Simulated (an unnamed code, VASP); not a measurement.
How long does HSE06 take for PuS?

The system is a crystal of composition PuS. A run at the HSE06 level (2 atoms, 6×6×6 k mesh) took 37 min in VASP, with 4 MPI ranks on an AMD EPYC 7R13 (Zen 3).

Cell: 2 atoms, space group Pm-3m, edges of 3.570 Å, angles of 90°, 22.75 Å³ per atom. Single points with populations, run with VASP 6.6.1. Settings: a 6×6×6 k mesh; spin-polarised.

Method  Basis                Gap (eV)  Pressure (GPa)  Net moment (μB)  Wall time  Hardware                                                 Notes
PBE+U   PAW (Pu, S), 500 eV  none      −1.2            6.00             35 s       1 MPI rank, Intel Xeon Platinum 8488C (Sapphire Rapids)  U = 4 eV on Pu
HSE06   PAW (Pu, S), 450 eV  none      −6.4            6.00             37 min     4 MPI ranks, AMD EPYC 7R13 (Zen 3)                       also fields on a grid

No ratio is drawn from the two times, since the runs differ in hardware and settings. The time of HSE06 includes a first step with PBE, which took 13 s.

Another cell: 2 atoms, space group Pm-3m, edges of 3.472 Å, angles of 90°, 20.93 Å³ per atom. Single point with forces and stress, computed with the unnamed code. Settings: plane waves to 500 eV with PAW; a 10×10×10 k mesh; no spin polarisation. r²SCAN result: no gap, pressure −6.4 GPa.

Each step of the HSE06 run was launched with:
    mpirun -np 4 vasp_std > vasp.out

Times are wall-clock times, each measured once on a shared host, where other jobs can slow it. Some runs may not have reached the lowest state. Results belong to these settings; their convergence is not shown here.
